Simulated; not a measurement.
# Timings for CBeO2Te: HF and r²SCAN

CBeO2Te has 5 atoms, and is taken here as neutral and with spin multiplicity 1. A run at the r²SCAN-D4/def2-SVP level (77 basis functions) needed 1.5 s, on 2 threads of an Arm Neoverse V1. Every run below took under ten seconds.

Neighbour distances: C–Te 1.95 Å, C–O 1.34 Å, Be–O 1.49 Å, Be–C 1.81 Å. Single points, computed with an electronic-structure code. Each run used 2 threads of an Arm Neoverse V1.
- r²SCAN-D4 (def2-SVP, 77 functions; no search from other starts; core potential): 1.5 s; energy −471.14853 hartree
- HF (STO-3G, 47 functions): 0.32 s; energy −6746.66242 hartree

No ratio is drawn from the two times, since the runs differ in settings.

The r²SCAN-D4/def2-SVP run was launched with `dft run input.yaml --threads 2 --pin off --max-ram 4350MiB --events-out events.jsonl --progress --plain --runs-dir runs`.

Times are wall-clock times, each measured once on a shared host, where other jobs can slow it. The times of the program are those of a development build of December 2026. Unless noted, its times include a search for a lower state from other starts. Results belong to these settings; their convergence is not shown here.
